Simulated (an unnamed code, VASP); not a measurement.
# Timings for H2Cl: PBE and HSE06

The system is a crystal of composition H2Cl. A run at the HSE06 level (3 atoms, 3×3×3 k mesh) finished in 40 s in VASP, with 1 MPI rank on an Intel Xeon Platinum 8481C (Sapphire Rapids).

Starting cell: 3 atoms, space group Fm-3m, edges of 4.179 Å, angles of 60°, 17.20 Å³ per atom. Relaxation of cell and atoms, computed with the unnamed code. Further output: DOS, Bader charges, populations and fields on a grid. Settings: plane waves to 420 eV with PAW; a 10×10×10 k mesh; no spin polarisation; started from an earlier run; PBE. Result: relaxed volume 8.92 Å³/atom, no gap.

The cell is the same as at the start above. Single point with fields on a grid, run with VASP 6.6.1. Settings: plane waves to 400 eV with PAW (Cl, H); a 3×3×3 k mesh; no spin polarisation. HSE06 took 40 s with 1 MPI rank on an Intel Xeon Platinum 8481C (Sapphire Rapids). Result: no gap, pressure −12.3 GPa.

The time of HSE06 includes a first step with PBE, which took 3.7 s.

Each step of the HSE06 run was launched with `mpirun -np 1 vasp_std > vasp.out`.

Times are wall-clock times, each measured once on a host shared with other jobs, which makes it rough. The 3×3×3 mesh is coarse, and a denser one would cost more. The results hold for the settings shown, and need not be converged.
